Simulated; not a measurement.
# The cost of calculations on CH6B

CH6B has 8 atoms, and is taken here as neutral and with spin multiplicity 2. A run at the CCSDT(Q)/cc-pVDZ level (58 basis functions) needed 8.5 s, on one NVIDIA H100 GPU and 2 threads of an AMD EPYC 7R13 (Zen 3). Every run below took under a minute.

Neighbour distances: C–H 1.08 to 1.17 Å, B–H 1.19 to 1.40 Å. The geometry need not be a minimum. Single points, run with an electronic-structure code. Settings: cc-pVDZ (58 functions).

| Method | Energy (hartree) | Correlation energy (hartree) | Dipole (D) | Wall time | Hardware | Notes |
| --- | --- | --- | --- | --- | --- | --- |
| PBE | −66.27265 | – | – | 3.9 s | 1 thread, AMD EPYC 7R13 (Zen 3) | unrestricted |
| r²SCAN | −66.34124 | – | 1.53 | 10 s | 1 thread, AMD EPYC 7R13 (Zen 3) | unrestricted; also forces |
| HF | −65.87001 | – | – | 0.73 s | 1 thread, AMD EPYC 7R13 (Zen 3) | unrestricted |
| B3LYP | −66.39779 | – | – | 6.0 s | 1 thread, AMD EPYC 7R13 (Zen 3) | unrestricted |
| r²SCAN0 | −66.33603 | – | – | 8.0 s | 1 thread, AMD EPYC 7R13 (Zen 3) | unrestricted |
| ωB97M-V | −66.31609 | – | 0.14 | 7.5 s | 1 thread, AMD EPYC 7R13 (Zen 3) | unrestricted; also forces |
| B2PLYP | −66.29142 | – | – | 3.3 s | 1 thread, AMD EPYC 7R13 (Zen 3) | 2 frozen orbitals; unrestricted |
| RPA@PBE | −66.32806 | −0.48119 | – | 4.7 s | 1 thread, AMD EPYC 7R13 (Zen 3) | 2 frozen orbitals; unrestricted |
| MRCISD+Q(9,9) | −66.16515 | – | – | 16 s | 1 × NVIDIA H100 + 2 threads, AMD EPYC 7R13 (Zen 3) | frozen core; restricted open-shell |
| CCSD(T) | −66.16507 | −0.29506 | – | 14 s | 1 thread, AMD EPYC 7R13 (Zen 3) | 2 frozen orbitals; unrestricted; also forces |
| CCSDT(Q) | −66.16634 | −0.29633 | – | 8.5 s | 1 × NVIDIA H100 + 2 threads, AMD EPYC 7R13 (Zen 3) | 2 frozen orbitals; unrestricted |

No ratio to PBE is drawn for the higher levels, because of different hardware or settings or searches for a lower state. CCSDT(Q) lies 1.27 millihartree below CCSD(T). A busy host probably lengthened the run of CCSDT(Q).

The CCSDT(Q) run was launched with `dft run in.yaml --threads 2 --pin off --events-out ev --progress --plain --max-ram 16896MiB --backend cuda --devices 0, --max-vram 18GiB`.

Times are wall-clock times, each measured once on a host shared with other jobs, which makes it rough. Other jobs may have used the GPU too. The times of the program are those of a development build of December 2026. Unless noted, its times include a search for a lower state from other starts. The results hold for the settings shown, and need not be converged.
